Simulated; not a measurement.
# C6H3N3 at 2 levels of theory: results, times and hardware

C6H3N3 (SMILES N#Cc1c[nH]c(C#N)c1) has 12 atoms, and is taken here as neutral and with spin multiplicity 3, which need not be its ground state. A run at the PBE0/def2-SVPD level (204 basis functions) took 15 s, on 2 threads of an Intel Xeon Platinum 8488C (Sapphire Rapids). Every run below took under a minute.

Neighbour distances: C–N 1.16 to 1.39 Å, C–C 1.39 to 1.43 Å, N–H 1.01 Å, C–H 1.09 Å. Single point, run with an electronic-structure code. Settings: def2-SVPD (204 functions); unrestricted. PBE0 took 15 s on 2 threads of an Intel Xeon Platinum 8488C (Sapphire Rapids). Result: energy −393.79433 hartree.

Another geometry was used too. Neighbour distances: C–N 1.15 to 1.37 Å, C–C 1.38 to 1.41 Å, N–H 1.01 Å, C–H 1.07 Å. Single point, run with an electronic-structure code. Settings: def2-SVP (141 functions); unrestricted; no search from other starts. r²SCAN-D4 took 4.5 s on 2 threads of an Intel Xeon Platinum 8488C (Sapphire Rapids). Result: energy −394.00792 hartree.

The PBE0/def2-SVPD run was launched with `dft run input.yaml --threads 2 --pin off --max-ram 5220MiB --events-out events.jsonl --progress --plain --runs-dir runs`.

Times are wall-clock times, each measured once on a host shared with other jobs, which makes it rough. The program was a development build of December 2026, and later builds may differ in speed. Unless noted, its times include a search for a lower state from other starts. Results belong to these settings; their convergence is not shown here.
